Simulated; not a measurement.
What PBE and MP2 cost for NOBr2Cl

NOBr2Cl (SMILES ClBr.O=NBr) has 5 atoms, and is taken here as neutral and with spin multiplicity 1. A run at the MP2/def2-SVPD level (152 basis functions) needed 16 s, on 1 thread of an Intel Xeon at 2.7 GHz. Every run below took under a minute.

Neighbour distances: Br–Cl 2.13 Å, N–Br 1.98 Å, N–O 1.16 Å. No bond of normal length joins NOBr and BrCl, which come within 2.86 Å. Single points, run with an electronic-structure code. Settings: def2-SVPD (152 functions). Each run used 1 thread of an Intel Xeon at 2.7 GHz.

Method            Energy (hartree)  Correlation energy (hartree)  Wall time  Notes
PBE-D3(BJ)-ATM    −5736.46088       –                             4.5 s
SVWN5             −5728.01219       –                             4.5 s
BHLYP-D3(BJ)-ATM  −5737.41865       –                             14 s
HSE06             −5736.63215       –                             9.6 s
ωB97M-V           −5737.18284       –                             23 s
MP2               −5733.63041       −1.00811                      16 s       25 frozen orbitals

With matching settings and hardware, ωB97M-V took about 5.2 times as long as SVWN5. No ratio to SVWN5 is drawn for MP2, because of searches for a lower state.

The MP2 run was launched with:
    dft run molecule.yaml --threads 1 --pin off --max-ram 2610MiB --events-out events.jsonl --progress --plain --runs-dir runs

Each time is the wall time of a single run on a host shared with other jobs, which makes it rough. The program was a development build of December 2026, and later builds may differ in speed. Unless noted, its times include a search for a lower state from other starts. Results belong to these settings; their convergence is not shown here.
